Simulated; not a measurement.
# C5H8Cl2: results and run times by method

C5H8Cl2 (SMILES CCC1C(Cl)C1Cl) has 15 atoms, and is taken here as neutral and with spin multiplicity 1. A run at the r²SCAN-D4/def2-SVP level (146 basis functions) needed 2.2 s, on 4 threads of an Arm Neoverse V1. Every run below took under ten seconds.

Neighbour distances: C–Cl 1.75 Å, C–C 1.50 to 1.53 Å, C–H 1.08 to 1.09 Å. Single points, run with an electronic-structure code. Each run used 4 threads of an Arm Neoverse V1.

| Method | Basis | Energy (hartree) | Wall time | Notes |
| --- | --- | --- | --- | --- |
| r²SCAN-D4 | def2-SVP (146 functions) | −1115.10778 | 2.2 s | no search from other starts |
| HF | STO-3G (51 functions) | −1100.82274 | 0.20 s |  |

No ratio is drawn from the two times, since the runs differ in settings.

The r²SCAN-D4/def2-SVP run was launched with `dft run input.yaml --threads 4 --pin off --max-ram 7830MiB --events-out events.jsonl --progress --plain --runs-dir runs`.

Times are wall-clock times, each measured once on a shared host, where other jobs can slow it. The times of the program are those of a development build of December 2026. Unless noted, its times include a search for a lower state from other starts. Results belong to these settings; their convergence is not shown here.
